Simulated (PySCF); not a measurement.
# What BLYP and ωB97X cost for AuH4S2F

AuH4S2F has 8 atoms, and is taken here as neutral and with spin multiplicity 1. A run at the ωB97X level (102 basis functions) took 6.5 s in PySCF, on 2 threads of an Arm Neoverse V2, building on an earlier run.

Neighbour distances: Au–S 2.26 Å, Au–F 1.97 Å, S–H 1.35 to 1.37 Å. No bond of normal length joins AuH2SF and H2S, which come within 1.91 Å. Single points with forces, computed with PySCF 2.14.0. Settings: Au def2-SVP with ECP60, F def2-SVP, S def2-SVP, H def2-SVP (102 functions); density fitting; started from an earlier run. Hardware for each run: 2 threads of an Arm Neoverse V2.
- BLYP: 5.0 s; energy −1034.01012 hartree, HOMO–LUMO gap 3.52 eV, dipole 6.46 D
- revPBE: 5.3 s; energy −1033.95728 hartree, HOMO–LUMO gap 3.60 eV, dipole 6.48 D
- TPSS: 8.0 s; energy −1034.08143 hartree, HOMO–LUMO gap 3.87 eV, dipole 6.55 D
- ωB97X: 6.5 s; energy −1034.05429 hartree, HOMO–LUMO gap 10.29 eV, dipole 7.15 D

No ratio to BLYP is drawn for TPSS or ωB97X, because of a start from an earlier run.

The ωB97X run was launched with `OMP_NUM_THREADS=2 python run.py`.

Each time is the wall time of a single run on a host shared with other jobs, which makes it rough. Results belong to these settings; their convergence is not shown here.
